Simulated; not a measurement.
# What BLYP and CCSD(T) cost for C2H5AsO2

C2H5AsO2 (SMILES CC(=O)O[AsH2]) has 10 atoms, and is taken here as neutral and with spin multiplicity 1. A run at the CCSD(T)/def2-TZVPP level (242 basis functions) needed 4.4 min, on 4 threads of an Arm Neoverse V1.

Neighbour distances include: As–O 1.85 Å, C–O 1.21 to 1.33 Å, C–C 1.50 Å, As–H 1.52 to 1.53 Å. Single points, run with an electronic-structure code. Each one ran with 4 threads of an Arm Neoverse V1.

| Method | Basis | Energy (hartree) | Correlation energy (hartree) | HOMO–LUMO gap (eV) | Dipole (D) | Wall time | Notes |
| --- | --- | --- | --- | --- | --- | --- | --- |
| BLYP-D4 | def2-TZVPP (242 functions) | −2465.66607 | – | 4.77 | – | 2.1 s |  |
| revPBE-D4 | def2-TZVPP (242 functions) | −2465.43489 | – | 4.81 | – | 2.1 s |  |
| B97M-V | def2-TZVPP (242 functions) | −2465.20396 | – | 5.44 | – | 11 s |  |
| r²SCAN-D4 | def2-TZVPP (242 functions) | −2465.53145 | – | 5.29 | 1.73 | 5.5 s | also forces |
| HSE06-D4 | def2-TZVPP (242 functions) | −2465.12539 | – | 6.24 | – | 3.8 s |  |
| PBE0-D4 | def2-TZVPP (242 functions) | −2465.13530 | – | 7.02 | – | 3.8 s |  |
| r²SCANh-D4 | def2-TZVPP (242 functions) | −2465.51071 | – | 6.14 | – | 6.0 s |  |
| PBE-QIDH | def2-TZVPP (242 functions) | −2464.77179 | – | – | – | 8.0 s | 13 frozen orbitals |
| MP2 | def2-QZVPP (467 functions) | −2464.14593 | −1.40380 | – | – | 42 s | 13 frozen orbitals |
| RPA@PBE | def2-TZVPP (242 functions) | −2464.27478 | −1.66716 | – | – | 6.5 s | 13 frozen orbitals |
| CCSD(T) | def2-TZVPP (242 functions) | −2463.81568 | −1.12970 | – | – | 4.4 min | 13 frozen orbitals |

On like hardware and at like settings, PBE-QIDH/def2-TZVPP took about 3.9 times as long as BLYP-D4/def2-TZVPP, RPA@PBE/def2-TZVPP about 3.2 times and CCSD(T)/def2-TZVPP about 130 times. No ratio to BLYP-D4/def2-TZVPP is drawn for r²SCAN-D4/def2-TZVPP or MP2/def2-QZVPP, since the runs differ in settings.

The CCSD(T)/def2-TZVPP run was launched with `dft run in.yaml --threads 4 --pin off --events-out ev --progress --plain --max-ram 10444MiB`.

Each time is the wall time of a single run on a host shared with other jobs, which makes it rough. The program was a development build of December 2026, and later builds may differ in speed. Unless noted, its times include a search for a lower state from other starts. The results hold for the settings shown, and need not be converged.
